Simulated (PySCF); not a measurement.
# DyN2: results and run times by method

DyN2 has 3 atoms, and is taken here with a charge of +3 and with spin multiplicity 1. A run at the B3LYP level (61 basis functions) needed 1.3 s in PySCF, on 2 threads of an Arm Neoverse V2, building on an earlier run. Every run below took under ten seconds.

Neighbour distances: Dy–N 2.38 Å, N–N 1.12 Å. Single points with forces, run with PySCF 2.14.0. Settings: Dy lcecp-1-SVP with ECP55, N def2-SVP (61 functions); density fitting; 9 f electrons in the core, outside the multiplicity; started from an earlier run. Each one ran with 2 threads of an Arm Neoverse V2.

| Method | Energy (hartree) | HOMO–LUMO gap (eV) | Wall time |
| --- | --- | --- | --- |
| BP86 | −145.13207 | 3.98 | 1.8 s |
| B3LYP | −145.09429 | 6.13 | 1.3 s |
| PBE0 | −144.95404 | 6.80 | 1.4 s |
| TPSSh | −145.09234 | 5.43 | 1.9 s |

No ratio to BP86 is drawn for B3LYP, PBE0 or TPSSh, because of a start from an earlier run.

The B3LYP run was launched with `OMP_NUM_THREADS=2 python run.py`.

Times are wall-clock times, each measured once on a shared host, where other jobs can slow it. The results hold for the settings shown, and need not be converged.
